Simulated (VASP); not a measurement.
# PaCl5: results and run times by method

The system is a periodic cell of composition PaCl5. A run at the HSE06 level (24 atoms, 1×1×2 k mesh) took 3.7 min in VASP, on one NVIDIA H100 GPU and 1 MPI rank on an Intel Xeon Platinum 8481C (Sapphire Rapids).

Cell: 24 atoms, space group C2/c, edges of 14.528, 10.071 and 7.274 Å, angles of 69.6°, 54.7° and 69.8°, 33.34 Å³ per atom. Single point with forces, stress and fields on a grid, computed with VASP 6.6.1. Settings: plane waves to 520 eV with PAW (Cl, Pa); a 1×1×2 k mesh; no spin polarisation. HSE06 (PRECFOCK = Fast) took 3.7 min on one NVIDIA H100 GPU and 1 MPI rank on an Intel Xeon Platinum 8481C (Sapphire Rapids). Result: gap 4.03 eV, pressure 0.4 GPa, largest force 0.146 eV/Å.

The time of HSE06 includes a first step with PBE, which took 31 s.

Cell: 24 atoms, space group C2/c, edges of 14.528, 10.071 and 7.274 Å, angles of 69.6°, 54.7° and 69.8°, 33.34 Å³ per atom. Single point with forces, stress and fields on a grid, run with VASP 6.6.1. Settings: plane waves to 520 eV with PAW (Cl, Pa); a 1×1×2 k mesh; no spin polarisation. PBEsol+U (U = 6 eV on Pa) took 6.4 min with 1 MPI rank on an Intel Xeon Platinum 8559C (Emerald Rapids). Result: gap 3.41 eV, pressure 0.7 GPa, largest force 0.267 eV/Å.

Each step of the HSE06 run was launched with `mpirun -np 1 vasp_std > vasp.out`.

Times are wall-clock times, each measured once on a host shared with other jobs, which makes it rough. Other jobs may have used the GPU too. Gaps are read on the k mesh, which can miss the band edges. The results hold for the settings shown, and need not be converged.
